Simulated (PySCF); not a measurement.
# The cost of calculations on C10H11N

C10H11N (SMILES C=C(C)C=Cc1ccccn1) has 22 atoms, and is taken here as neutral and with spin multiplicity 1. An NMR calculation at the B3LYP/pcSseg-2 level (550 basis functions) took 2.1 min in PySCF, on 2 threads of an AMD EPYC 7B13 (Zen 3). Every run below took under five minutes.

Neighbour distances: C–N 1.33 to 1.34 Å, C–C 1.35 to 1.50 Å, C–H 1.09 to 1.10 Å. NMR calculations, computed with PySCF 2.14.0 (with in-house routines). Settings: density fitting.
- B3LYP (pcSseg-2, 550 functions): 2.1 min on 2 threads of an AMD EPYC 7B13 (Zen 3); mean C shielding 44.8 ppm, mean H shielding 25.92 ppm, HOMO–LUMO gap 4.61 eV
- PBE0 (pcSseg-1, 242 functions; continuum solvent, dimethylsulfoxide): 2.3 min on 1 thread of an Intel Xeon at 2.5 GHz; mean C shielding 53.3 ppm, mean H shielding 25.62 ppm, HOMO–LUMO gap 5.03 eV

No cost ratio is given, since the runs differ in hardware and settings.

Times are wall-clock times, each measured once on a shared host, where other jobs can slow it. The results hold for the settings shown, and need not be converged.
